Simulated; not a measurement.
Timings for FeH8O4F2: PBE, MP2 and more

FeH8O4F2 has 15 atoms, and is taken here with a charge of +1 and with spin multiplicity 4, which need not be its ground state. A run at the MP2/def2-TZVP level (279 basis functions) needed 28 s, on 4 threads of an Intel Xeon Platinum 8259CL (Cascade Lake), building on an earlier run. Every run below took under a minute.

Neighbour distances: Fe–F 1.74 to 1.77 Å, Fe–O 2.01 to 2.25 Å, O–H 0.98 to 0.99 Å. Single points, run with an electronic-structure code. Settings: def2-TZVP (279 functions); unrestricted; no search from other starts; started from an earlier run. Each run used 4 threads of an Intel Xeon Platinum 8259CL (Cascade Lake).

Method     Energy (hartree)  Correlation energy (hartree)  Wall time  Notes
BLYP-D4    −1769.25247       –                             10 s
PBE-D4     −1768.50022       –                             12 s
r²SCAN-D4  −1768.99950       –                             38 s
HF         −1765.50399       –                             43 s
HSE06-D4   −1768.45916       –                             51 s
LC-ωPBE    −1768.75684       –                             30 s
PBE0-D4    −1768.48783       –                             56 s
MP2        −1767.45651       −1.95253                      28 s       11 frozen orbitals

No ratio to PBE-D4 is drawn for the higher levels, because of a start from an earlier run. ⟨S²⟩ of the unrestricted determinant reaches 4.29, against 3.75 for a pure spin state.

The MP2 run was launched with:
    dft run in.yaml --threads 4 --pin off --events-out ev --progress --plain --max-ram 8704MiB

Times are wall-clock times, each measured once on a shared host, where other jobs can slow it. The times of the program are those of a development build of December 2026. Results belong to these settings; their convergence is not shown here.
